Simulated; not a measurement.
# Timings for SiO2: PBE, r²SCAN and more

The system is a periodic cell of composition SiO2. A relaxation of the atoms at the r²SCAN level (24 atoms, 4×4×4 k mesh) took 1.8 min, on 4 threads of an Intel Xeon Platinum 8259CL (Cascade Lake). Every run below took under five minutes.

Starting cell: 24 atoms, space group P2_13, edges of 7.160 Å, angles of 90°, 15.29 Å³ per atom. Relaxations of the atoms, computed with an electronic-structure code. Settings: a 4×4×4 k mesh; no spin polarisation.

| Method | Basis | Gap (eV) | Wall time | Hardware | Notes |
| --- | --- | --- | --- | --- | --- |
| LDA | PAW, 420 eV | 5.53 | 34 s | 4 threads, virtual AMD Turin (Zen 5) |  |
| PBE | PAW, 420 eV | 5.68 | 21 s | 4 threads, Intel Xeon 6975P-C (Granite Rapids) | also populations and field gradients |
| r²SCAN | PAW, 500 eV | 6.34 | 1.8 min | 4 threads, Intel Xeon Platinum 8259CL (Cascade Lake) |  |

No ratio to PBE is drawn for r²SCAN, since the runs differ in hardware and settings.

The r²SCAN run was launched with `dft run input.yaml --threads 4 --pin off --max-ram 10240MiB --backend cpu --events-out ev --progress --plain --runs-dir out`.

Each time is the wall time of a single run on a host shared with other jobs, which makes it rough. The times of the program are those of a development build of December 2026. Gaps are read on the k mesh, which can miss the band edges. The results hold for the settings shown, and need not be converged.
